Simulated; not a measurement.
The cost of calculations on K4HgP2

The system is a crystal of composition K4HgP2. A run at the HSE06 level (7 atoms, 4×4×4 k mesh) took 82 s, on one NVIDIA H100 GPU and 2 threads of an AMD EPYC 7R13 (Zen 3). Every run below took under five minutes.

Cell: 7 atoms, space group R-3m, edges of 9.605 Å, angles of 34.2°, 35.72 Å³ per atom. Single points with forces and stress, run with an electronic-structure code. Settings: no spin polarisation.

Method  Basis        k mesh  Gap (eV)  Pressure (GPa)  Largest force (eV/Å)  Wall time  Hardware                                            Notes
PBE     PAW, 420 eV  6×6×6   1.00      0.6             0.188                 10 s       2 threads, AMD EPYC 7R13 (Zen 3)                    also bands on a path
r²SCAN  PAW, 500 eV  4×4×4   1.30      0.0             0.003                 9.2 s      2 threads, Arm Neoverse V2
HSE06   PAW, 420 eV  4×4×4   1.63      0.2             0.058                 82 s       1 × NVIDIA H100 + 2 threads, AMD EPYC 7R13 (Zen 3)  also bands on a path
PBE0    PAW, 420 eV  4×4×4   2.27      0.1             0.064                 60 s       1 × NVIDIA H100 + 2 threads, AMD EPYC 7R13 (Zen 3)  also bands on a path and fields on a grid

No ratio to PBE is drawn for r²SCAN, HSE06 or PBE0, since the runs differ in hardware and settings.

Starting cell: 7 atoms, space group R-3m, edges of 9.570 Å, angles of 34.5°, 35.78 Å³ per atom. Relaxations of cell and atoms, computed with an electronic-structure code. Settings: a 6×6×6 k mesh; no spin polarisation.

Method  Basis                         Relaxed volume (Å³/atom)  Gap (eV)  Wall time  Hardware                          Notes
PBE     PAW, 420 eV                   36.60                     0.94      27 s       2 threads, AMD EPYC 7R13 (Zen 3)  also fields on a grid
r²SCAN  PAW (an earlier set), 500 eV  35.76                     1.30      77 s       2 threads, Arm Neoverse V2

No ratio is drawn from the two times, since the runs differ in hardware and settings.

The r²SCAN (relaxation) run was launched with:
    dft run input.yaml --threads 2 --pin off --max-ram 5632MiB --backend cpu --events-out ev --progress --plain --runs-dir out

Times are wall-clock times, each measured once on a host shared with other jobs, which makes it rough. Other jobs may have used the GPU too. The times of the program are those of a development build of December 2026. Gaps are read on the k mesh, which can miss the band edges. Results belong to these settings; their convergence is not shown here.
